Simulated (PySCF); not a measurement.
# NbO2F2 at 2 levels of theory: results, times and hardware

NbO2F2 has 5 atoms, and is taken here with a charge of −2 and with spin multiplicity 2. A run at the PBE0-D3(BJ)/ma-def2-SVP level (107 basis functions) took 36 s in PySCF, on 1 thread of an Arm Neoverse V1.

Neighbour distances: Nb–F 1.96 Å, Nb–O 1.77 Å. Single points, run with PySCF 2.14.0 (with in-house routines). Settings: ma-def2-SVP (107 functions); unrestricted; density fitting; core potential. Each one ran with 1 thread of an Arm Neoverse V1.

| Method | Energy (hartree) | Wall time |
| --- | --- | --- |
| PBE0-D3(BJ) | −406.73240 | 36 s |
| ωB97X-D3(BJ) | −407.12906 | 47 s |

The highest filled level lies above zero in at least one run, where the extra charge is then held only by the finite basis.

Times are wall-clock times, each measured once on a host shared with other jobs, which makes it rough. Results belong to these settings; their convergence is not shown here.
